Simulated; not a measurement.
What HF and r²SCAN cost for BSiNH4F

BSiNH4F (SMILES NB(F)[SiH2+]) has 8 atoms, and is taken here with a charge of +1 and with spin multiplicity 1. A run at the r²SCAN-D4/def2-SVP level (80 basis functions) needed 1.2 s, on 2 threads of an Arm Neoverse V2.

Neighbour distances include: B–Si 2.01 Å, B–F 1.32 Å, B–N 1.37 Å, Si–H 1.47 Å. Single points, computed with an electronic-structure code. Each one ran with 2 threads of an Arm Neoverse V2.

Method     Basis                    Energy (hartree)  HOMO–LUMO gap (eV)  Wall time  Notes
r²SCAN-D4  def2-SVP (80 functions)  −470.76443        2.68                1.2 s      no search from other starts
HF         STO-3G (28 functions)    −463.96617        –                   0.10 s

No cost ratio is given, since the runs differ in settings.

The r²SCAN-D4/def2-SVP run was launched with:
    dft run input.yaml --threads 2 --pin off --max-ram 4350MiB --events-out events.jsonl --progress --plain --runs-dir runs

Each time is the wall time of a single run on a shared host, where other jobs can slow it. The program was a development build of December 2026, and later builds may differ in speed. Unless noted, its times include a search for a lower state from other starts. The results hold for the settings shown, and need not be converged.
